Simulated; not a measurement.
NaHO at 5 levels of theory: results, times and hardware

The system is a crystal of composition NaHO. A run at the HSE06 level (6 atoms, 4×4×4 k mesh) finished in 20 s, on 4 threads of an Arm Neoverse V1.

Cell: 6 atoms, space group P4/nmm, edges of 4.419, 4.419 and 3.246 Å, angles of 90°, 10.57 Å³ per atom. Single points with forces, stress and bands on a path, run with an electronic-structure code. Settings: no spin polarisation. Hardware for each run: 4 threads of an Arm Neoverse V1.

Method  Basis        k mesh  Gap (eV)  Pressure (GPa)  Largest force (eV/Å)  Wall time
PBE     PAW, 420 eV  6×6×8   3.40      2.8             0.381                 1.8 s
r²SCAN  PAW, 500 eV  6×6×8   4.03      0.0             0.000                 3.4 s
HSE06   PAW, 420 eV  4×4×4   5.14      0.5             0.197                 20 s
PBE0    PAW, 420 eV  4×4×4   5.89      0.4             0.193                 20 s

No ratio to PBE is drawn for r²SCAN, HSE06 or PBE0, since the runs differ in settings.

Starting cell: 6 atoms, space group P4/nmm, edges of 4.371, 4.371 and 4.670 Å, angles of 90°, 14.87 Å³ per atom. Relaxations of cell and atoms, run with an electronic-structure code. Settings: a 6×6×6 k mesh; no spin polarisation. Hardware for each run: 4 threads of an Arm Neoverse V1.

Method  Basis        Relaxed volume (Å³/atom)  Gap (eV)  Wall time  Notes
LDA     PAW, 420 eV  9.26                      3.74      28 s
r²SCAN  PAW, 500 eV  10.57                     4.03      40 s       also fields on a grid

No ratio is drawn from the two times, since the runs differ in settings.

The HSE06 run was launched with:
    dft run input.yaml --threads 4 --pin off --max-ram 5529MiB --backend cpu --events-out ev --progress --plain --runs-dir out

Each time is the wall time of a single run on a host shared with other jobs, which makes it rough. The program was a development build of December 2026, and later builds may differ in speed. Gaps are read on the k mesh, which can miss the band edges. The results hold for the settings shown, and need not be converged.
